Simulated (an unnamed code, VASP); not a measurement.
Pb2O at 5 levels of theory: results, times and hardware

The system is a crystal of composition Pb2O. A run at the PBE0 level (6 atoms, 4×4×4 k mesh) took 73 s in the unnamed code, on 4 threads of an Arm Neoverse N1.

Cell: 6 atoms, space group Pn-3m, edges of 5.380 Å, angles of 90°, 25.95 Å³ per atom. Single points with forces and stress, computed with the unnamed code. Settings: no spin polarisation.

Method  Basis        k mesh  Gap (eV)  Pressure (GPa)  Wall time  Hardware                                                Notes
PBE     PAW, 420 eV  5×5×5   none      2.9             2.1 s      2 threads, Intel Xeon Platinum 8488C (Sapphire Rapids)  also fields on a grid
PBEsol  PAW, 420 eV  8×8×8   none      0.0             13 s       1 thread, Arm Neoverse V2                               also populations
r²SCAN  PAW, 500 eV  4×4×4   none      0.9             27 s       1 thread, Intel Xeon at 2.5 GHz (Skylake/Cascade Lake)
HF      PAW, 420 eV  4×4×4   none      2.6             94 s       4 threads, Arm Neoverse N1                              also DOS and populations
PBE0    PAW, 420 eV  4×4×4   none      0.4             73 s       4 threads, Arm Neoverse N1                              also DOS, populations and fields on a grid

No ratio to PBE is drawn for r²SCAN or PBE0, since the runs differ in hardware and settings.

The starting cell is the same as above. Relaxations of cell and atoms, computed with VASP 6.6.1. Settings: plane waves to 600 eV with PAW (O, Pb_d); an 8×8×8 k mesh; no spin polarisation. Hardware for each run: 1 MPI rank on an AMD EPYC (Zen 5).

Method  Relaxed volume (Å³/atom)  Gap (eV)
PBE     27.36                     none
r²SCAN  26.50                     none

The cell relaxes to 26.50 Å³ per atom with r²SCAN, against 27.36 with PBE.

The PBE0 run was launched with:
    dft run input.yaml --threads 4 --pin off --max-ram 8192MiB --backend cpu --events-out ev --progress --plain --runs-dir out

Times are wall-clock times, each measured once on a shared host, where other jobs can slow it. The unnamed code was a development build of December 2026, and later builds may differ in speed. The results hold for the settings shown, and need not be converged.
